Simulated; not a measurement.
# Timings for Cd2N: PBE and r²SCAN

The system is a crystal of composition Cd2N. A relaxation of cell and atoms at the r²SCAN level (3 atoms, 6×6×6 k mesh) needed 37 s, on 1 thread of an Arm Neoverse V2.

Starting cell: 3 atoms, space group R-3m, edges of 6.378 Å, angles of 29°, 18.02 Å³ per atom. Relaxation of cell and atoms, computed with an electronic-structure code. Settings: plane waves to 500 eV with PAW; a 6×6×6 k mesh; no spin polarisation. r²SCAN took 37 s on 1 thread of an Arm Neoverse V2. Result: relaxed volume 16.73 Å³/atom, no gap.

Another cell: 3 atoms, space group R-3m, edges of 5.252 Å, angles of 39.1°, 17.30 Å³ per atom. Single point with optical spectra, run with an electronic-structure code. Settings: plane waves to 420 eV with PAW; a 12×12×12 k mesh; no spin polarisation; started from an earlier run. PBE took 11 min on 1 thread of an Arm Neoverse V1. Result: no gap.

The r²SCAN run was launched with `dft run input.yaml --threads 1 --pin off --max-ram 2560MiB --backend cpu --events-out ev --progress --plain --runs-dir out`.

Times are wall-clock times, each measured once on a shared host, where other jobs can slow it. The times of the program are those of a development build of December 2026. Results belong to these settings; their convergence is not shown here.
